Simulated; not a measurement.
# Timings for ZrSeO: PBEsol and r²SCAN

The system is a crystal of composition ZrSeO. A relaxation of cell and atoms at the r²SCAN+rVV10 level (6 atoms, 8×8×8 k mesh) finished in 2.5 min, on 2 threads of an Arm Neoverse V1. Every run below took under five minutes.

Starting cell: 6 atoms, space group R-3m, edges of 9.790 Å, angles of 21.3°, 18.11 Å³ per atom. Relaxation of cell and atoms, computed with an electronic-structure code. Settings: plane waves to 500 eV with PAW; an 8×8×8 k mesh; no spin polarisation. r²SCAN+rVV10 took 2.5 min on 2 threads of an Arm Neoverse V1. Result: relaxed volume 18.23 Å³/atom, gap 1.56 eV.

Starting cell: 6 atoms, space group R-3m, edges of 7.274 Å, angles of 33.1°, 17.01 Å³ per atom. Relaxation of cell and atoms, computed with an electronic-structure code. Further output: fields on a grid. Settings: plane waves to 420 eV with PAW; a 6×6×6 k mesh; no spin polarisation. PBEsol took 2.4 min on 2 threads of an Arm Neoverse V1. Result: relaxed volume 18.11 Å³/atom, gap 1.10 eV.

The r²SCAN+rVV10 run was launched with `dft run input.yaml --threads 2 --pin off --max-ram 2211MiB --backend cpu --events-out ev --progress --plain --runs-dir out`.

Each time is the wall time of a single run on a shared host, where other jobs can slow it. The program was a development build of December 2026, and later builds may differ in speed. Gaps are read on the k mesh, which can miss the band edges. The results hold for the settings shown, and need not be converged.
